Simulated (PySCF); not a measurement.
# The cost of calculations on C7H6FO

C7H6FO (SMILES COC1=CC(F)=C=C[CH-]1) has 15 atoms, and is taken here with a charge of −1 and with spin multiplicity 1. An NMR calculation at the PBE0/pcSseg-1 level (183 basis functions) took 22 s in PySCF, on 1 thread of an Arm Neoverse V1.

Neighbour distances: C–F 1.39 Å, C–O 1.38 to 1.39 Å, C–C 1.38 to 1.41 Å, C–H 1.09 to 1.11 Å. NMR calculation, run with PySCF 2.14.0 (with in-house routines). Settings: pcSseg-1 (183 functions); density fitting. PBE0 took 22 s on 1 thread of an Arm Neoverse V1. Result: mean C shielding 50.5 ppm, mean H shielding 26.32 ppm, HOMO–LUMO gap 4.58 eV.

The geometry is the same as above. Single point, computed with PySCF 2.14.0 (with in-house routines). Settings: ma-def2-SVP (192 functions); density fitting; continuum solvent, acetonitrile. ωB97X-D3(BJ) took 15 s on 1 thread of an Arm Neoverse V1. Result: energy −445.30957 hartree, HOMO–LUMO gap 9.49 eV.

Each time is the wall time of a single run on a host shared with other jobs, which makes it rough. The results hold for the settings shown, and need not be converged.
